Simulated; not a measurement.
# Timings for AgSi24O48: PBE, HSE06 and more

The system is a supercell of composition AgSi24O48. A run at the HSE06 level (73 atoms, 1×1×1 k mesh) took 31 s, on one NVIDIA H100 GPU and 4 threads of an AMD EPYC 7R13 (Zen 3), building on an earlier run.

Cell: 73 atoms, edges of 10.042, 10.042 and 11.019 Å, angles of 90°, 90° and 120°, 13.18 Å³ per atom. Single points with forces, computed with an electronic-structure code. Settings: spin-polarised; total moment held. Each one ran with one NVIDIA H100 GPU and 4 threads of an AMD EPYC 7R13 (Zen 3).
- PBE (plane waves to 420 eV with PAW (an earlier set); 2×2×2 shifted mesh; started from an earlier run; also populations, field gradients and analysis of states): 14 s; gap 0.36 eV, largest force 0.211 eV/Å, net moment 1.00 μB
- r²SCAN (plane waves to 500 eV with PAW (an earlier set); 1×1×1 mesh): 2.8 s; gap 0.59 eV, largest force 0.329 eV/Å, net moment 1.00 μB
- HSE06 (plane waves to 420 eV with PAW (an earlier set); 1×1×1 mesh; started from an earlier run; also populations, field gradients and analysis of states): 31 s; gap 1.14 eV, largest force 0.416 eV/Å, net moment 1.00 μB

No ratio to PBE is drawn for r²SCAN or HSE06, since the runs differ in settings.

Each time is the wall time of a single run on a shared host, where other jobs can slow it. Other jobs may have used the GPU too. The program was a development build of December 2026, and later builds may differ in speed. With spin, its times can include a search for a lower state. Gaps lie between the cell's highest filled and lowest empty level on the k mesh. The 1×1×1 mesh is coarse, and a denser one would cost more. Results belong to these settings; their convergence is not shown here.
